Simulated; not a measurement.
# Timings for W17SbHS36: PBE, HSE06 and more

The system is a supercell of composition W17SbHS36 with a charge of −1 per cell. A run at the HSE06 level (55 atoms, 1×1×1 shifted k mesh) finished in 1.9 min, on one NVIDIA H100 GPU and 2 threads of an AMD EPYC 7R13 (Zen 3), building on an earlier run. Every run below took under five minutes.

Cell: 55 atoms, edges of 9.381, 9.381 and 12.165 Å, angles of 90°, 90° and 120°, 16.86 Å³ per atom. Single points with forces, run with an electronic-structure code. Settings: a 1×1×1 shifted k mesh; spin-polarised; total moment held. Hardware for each run: one NVIDIA H100 GPU and 2 threads of an AMD EPYC 7R13 (Zen 3).

| Method | Basis | Gap (eV) | Largest force (eV/Å) | Net moment (μB) | Wall time | Notes |
| --- | --- | --- | --- | --- | --- | --- |
| LDA | PAW (an earlier set), 420 eV | 0.09 | 0.464 | 1.00 | 17 s |  |
| PBE | PAW (an earlier set), 550 eV | 0.13 | 0.018 | 1.00 | 11 s |  |
| r²SCAN | PAW (an earlier set), 500 eV | 0.27 | 0.370 | 1.00 | 26 s |  |
| HSE06 | PAW (an earlier set), 420 eV | – | 0.568 | – | 1.9 min | started from an earlier run; also populations, field gradients and analysis of states |

No ratio to PBE is drawn for r²SCAN or HSE06, since the runs differ in settings. At one k point in this cell, the results of HSE06 may be off.

Times are wall-clock times, each measured once on a shared host, where other jobs can slow it. Other jobs may have used the GPU too. The program was a development build of December 2026, and later builds may differ in speed. With spin, its times can include a search for a lower state. Gaps lie between the cell's highest filled and lowest empty level on the k mesh. The 1×1×1 mesh is coarse, and a denser one would cost more. The results hold for the settings shown, and need not be converged.
